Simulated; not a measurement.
# Timings for BSi3: PBE, CCSD(T) and more

BSi3 has 4 atoms, and is taken here with a charge of −1 and with spin multiplicity 1. A run at the CCSD(T)/def2-TZVPPD level (181 basis functions) needed 79 s, on 2 threads of an Arm Neoverse V2, building on an earlier run. Every run below took under five minutes.

Neighbour distances: Si–Si 2.20 to 2.63 Å, B–Si 1.82 to 1.84 Å. Single points, computed with an electronic-structure code. Settings: no search from other starts; started from an earlier run. Hardware for each run: 2 threads of an Arm Neoverse V2.

| Method | Basis | Energy (hartree) | Correlation energy (hartree) | HOMO–LUMO gap (eV) | Wall time | Notes |
| --- | --- | --- | --- | --- | --- | --- |
| PBE-D4 | def2-TZVPD (166 functions) | −892.77357 | – | – | 2.8 s | also forces |
| r²SCAN-D4 | def2-TZVPD (166 functions) | −893.13552 | – | – | 4.2 s |  |
| PBE0-D4 | def2-TZVPD (166 functions) | −892.83534 | – | 1.17 | 4.2 s |  |
| B2PLYP | def2-TZVPD (166 functions) | −892.84176 | – | – | 7.0 s | 16 frozen orbitals |
| CCSD(T) | def2-TZVPPD (181 functions) | −891.82198 | −0.49303 | – | 79 s | 16 frozen orbitals |

No ratio to PBE-D4/def2-TZVPD is drawn for the higher levels, since the runs differ in settings. The highest filled level lies above zero in at least one run, where the extra charge is then held only by the finite basis.

The CCSD(T)/def2-TZVPPD run was launched with `dft run in.yaml --threads 2 --pin off --events-out ev --progress --plain --max-ram 4352MiB`.

Each time is the wall time of a single run on a host shared with other jobs, which makes it rough. The program was a development build of December 2026, and later builds may differ in speed. The results hold for the settings shown, and need not be converged.
